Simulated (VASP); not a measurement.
# The cost of calculations on LuTeBr

The system is a slab of composition LuTeBr. A run at the r²SCAN level (3 atoms, 9×9×1 k mesh) finished in 18 min in VASP, with 1 MPI rank on an Intel Xeon.

Cell: 3 atoms, edges of 4.010, 4.010 and 32.000 Å, angles of 90°, 90° and 120°. Single points with forces and stress, run with VASP 6.6.1. Settings: a 9×9×1 k mesh; no spin polarisation. Each run used 1 MPI rank on an Intel Xeon.
- PBE-D3(BJ) (plane waves to 520 eV with PAW (Br, Lu, Te)): 4.6 min; gap 1.22 eV, largest force 0.040 eV/Å
- r²SCAN (plane waves to 580 eV with PAW (Br, Lu, Te)): 18 min; gap 1.51 eV, largest force 0.076 eV/Å

No cost ratio is given, since the runs differ in settings. The time of r²SCAN includes a first step with PBE, which took 4.3 min.

Each step of the r²SCAN run was launched with `mpirun -np 1 vasp_std > vasp.out`.

Times are wall-clock times, each measured once on a shared host, where other jobs can slow it. Gaps lie between the cell's highest filled and lowest empty level on the k mesh. Results belong to these settings; their convergence is not shown here.
